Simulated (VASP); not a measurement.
# Timings for AuHgBr3: LDA and r²SCAN

The system is a crystal of composition AuHgBr3. A run at the r²SCAN level (5 atoms, 4×4×4 k mesh) took 3.0 min in VASP, with 1 MPI rank on an Intel Xeon. Every run below took under five minutes.

Cell: 5 atoms, space group Pm-3m, edges of 5.960 Å, angles of 90°, 42.34 Å³ per atom. Single points, run with VASP 6.6.1. Settings: a 4×4×4 k mesh; no spin polarisation.
- LDA (plane waves to 500 eV with PAW (Au, Br, Hg)): 44 s with 1 MPI rank on an Intel Xeon Platinum 8488C (Sapphire Rapids); no gap, pressure −5.6 GPa
- r²SCAN (plane waves to 550 eV with PAW (Au, Br, Hg)): 3.0 min with 1 MPI rank on an Intel Xeon; no gap, pressure −4.4 GPa

No cost ratio is given, since the runs differ in hardware and settings. The time of r²SCAN includes a first step with PBE, which took 59 s. A busy host probably lengthened the run of LDA.

Each step of the r²SCAN run was launched with `mpirun -np 1 vasp_std > vasp.out`.

Times are wall-clock times, each measured once on a shared host, where other jobs can slow it. Results belong to these settings; their convergence is not shown here.
